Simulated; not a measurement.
# What PBE and CCSD(T) cost for CH2Al

CH2Al has 4 atoms, and is taken here as neutral and with spin multiplicity 6, which need not be its ground state. A run at the CCSD(T)/def2-QZVPP level (187 basis functions) needed 17 s, on 4 threads of an Arm Neoverse V2. Every run below took under a minute.

Neighbour distances: Al–C 1.92 Å, Al–H 1.61 Å, C–H 1.09 Å. Single points, computed with an electronic-structure code.

| Method | Basis | Energy (hartree) | Correlation energy (hartree) | Wall time | Hardware | Notes |
| --- | --- | --- | --- | --- | --- | --- |
| PBE | 6-31G (26 functions) | −281.11425 | – | 0.55 s | 1 thread, AMD EPYC 7R13 (Zen 3) | unrestricted |
| B97M-V | 6-31G (26 functions) | −281.24302 | – | 2.1 s | 1 thread, AMD EPYC 7R13 (Zen 3) | unrestricted |
| r²SCAN | 6-31G (26 functions) | −281.26660 | – | 1.1 s | 1 thread, AMD EPYC 7R13 (Zen 3) | unrestricted |
| HF | 6-31G (26 functions) | −280.59606 | – | 0.21 s | 1 thread, AMD EPYC 7R13 (Zen 3) | unrestricted |
| B3LYP | 6-31G (26 functions) | −281.32285 | – | 0.70 s | 1 thread, AMD EPYC 7R13 (Zen 3) | unrestricted |
| PBE0 | 6-31G (26 functions) | −281.14478 | – | 0.76 s | 1 thread, AMD EPYC 7R13 (Zen 3) | unrestricted |
| ωB97M-V | 6-31G (26 functions) | −281.24826 | – | 3.0 s | 1 thread, AMD EPYC 7R13 (Zen 3) | unrestricted |
| B2PLYP | 6-31G (26 functions) | −281.11484 | – | 0.64 s | 1 thread, AMD EPYC 7R13 (Zen 3) | 6 frozen orbitals; unrestricted |
| RPA@PBE | 6-31G (26 functions) | −280.73880 | −0.16261 | 0.73 s | 1 thread, AMD EPYC 7R13 (Zen 3) | 6 frozen orbitals; unrestricted |
| CCSD(T) | 6-31G (26 functions) | −280.68064 | −0.08458 | 0.58 s | 1 thread, AMD EPYC 7R13 (Zen 3) | 6 frozen orbitals; unrestricted |
| CCSD(T) | def2-QZVPP (187 functions) | −280.86115 | −0.18204 | 17 s | 4 threads, Arm Neoverse V2 | 6 frozen orbitals; unrestricted |
| CCSDT(Q) | 6-31G (26 functions) | −280.68148 | −0.08541 | 2.4 s | 1 thread, AMD EPYC 7R13 (Zen 3) | 6 frozen orbitals; unrestricted |
| CCSDTQ | 6-31G (26 functions) | −280.68150 | −0.08543 | 18 s | 1 × NVIDIA H100 + 2 threads, AMD EPYC 7R13 (Zen 3) | 6 frozen orbitals; unrestricted |
| full CI | 6-31G (26 functions) | −280.68145 | – | 14 s | 1 × NVIDIA H100 + 2 threads, AMD EPYC 7R13 (Zen 3) | 6 frozen orbitals; restricted open-shell |

No ratio to PBE/6-31G is drawn for the higher levels, because of different hardware or settings or searches for a lower state. CCSDTQ/6-31G lies 0.86 millihartree below CCSD(T)/6-31G.

The CCSD(T)/def2-QZVPP run was launched with `dft run in.yaml --threads 4 --pin off --events-out ev --progress --plain --max-ram 9574MiB`.

Each time is the wall time of a single run on a shared host, where other jobs can slow it. Other jobs may have used the GPU too. The program was a development build of December 2026, and later builds may differ in speed. Unless noted, its times include a search for a lower state from other starts. The results hold for the settings shown, and need not be converged.
